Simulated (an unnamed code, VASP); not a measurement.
# What r²SCAN cost for K2ZrS3

The system is a crystal of composition K2ZrS3. A relaxation of cell and atoms at the r²SCAN+rVV10 level (6 atoms, 6×6×2 k mesh) finished in 69 min in VASP, with 1 MPI rank on an Intel Xeon.

Starting cell: 6 atoms, space group P-6m2, edges of 4.269, 4.269 and 10.827 Å, angles of 90°, 90° and 120°, 28.48 Å³ per atom. Relaxation of cell and atoms, computed with VASP 6.6.1. Settings: plane waves to 550 eV with PAW (K_sv, S, Zr_sv); a 6×6×2 k mesh; no spin polarisation. r²SCAN+rVV10 took 69 min with 1 MPI rank on an Intel Xeon. Result: relaxed volume 29.03 Å³/atom, no gap.

The time of r²SCAN+rVV10 includes a first relaxation with PBE, which took 19 min.

Starting cell: 12 atoms, space group P1, edges of 8.677, 4.303 and 10.755 Å, angles of 92.2°, 89.3° and 120.2°, 28.91 Å³ per atom. Relaxation of cell and atoms, run with the unnamed code. Settings: plane waves to 420 eV with PAW; a 6×6×2 k mesh; no spin polarisation; PBEsol. Result: relaxed volume 26.08 Å³/atom, gap 0.14 eV.

Each step of the r²SCAN+rVV10 run was launched with `mpirun -np 1 vasp_std > vasp.out`.

Each time is the wall time of a single run on a host shared with other jobs, which makes it rough. The unnamed code was a development build of December 2026. Gaps are read on the k mesh, which can miss the band edges. Results belong to these settings; their convergence is not shown here.
